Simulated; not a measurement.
# How long does PBE0 take for C4H10F3NZr?

C4H10F3NZr has 19 atoms, and is taken here with a charge of +1 and with spin multiplicity 2. A run at the PBE0-D4/def2-TZVP level (348 basis functions) needed 23 s, on 4 threads of an Arm Neoverse V2. Every run below took under a minute.

Neighbour distances include: Zr–F 1.92 to 1.93 Å, Zr–N 2.03 Å, Zr–C 3.05 to 3.09 Å, C–N 1.46 to 1.47 Å. Single points, computed with an electronic-structure code. Settings: def2-TZVP (348 functions); unrestricted; no search from other starts; core potential. Hardware for each run: 4 threads of an Arm Neoverse V2.

| Method | Energy (hartree) | Wall time | Notes |
| --- | --- | --- | --- |
| PBE-D4 | −559.44177 | 10 s | started from an earlier run |
| revPBE-D4 | −559.89725 | 11 s | started from an earlier run |
| PBE0-D4 | −559.42801 | 23 s |  |

No ratio to PBE-D4 is drawn for PBE0-D4, since the runs differ in settings.

The PBE0-D4 run was launched with `dft run in.yaml --threads 4 --pin off --events-out ev --progress --plain --max-ram 4787MiB`.

Times are wall-clock times, each measured once on a shared host, where other jobs can slow it. The times of the program are those of a development build of December 2026. The results hold for the settings shown, and need not be converged.
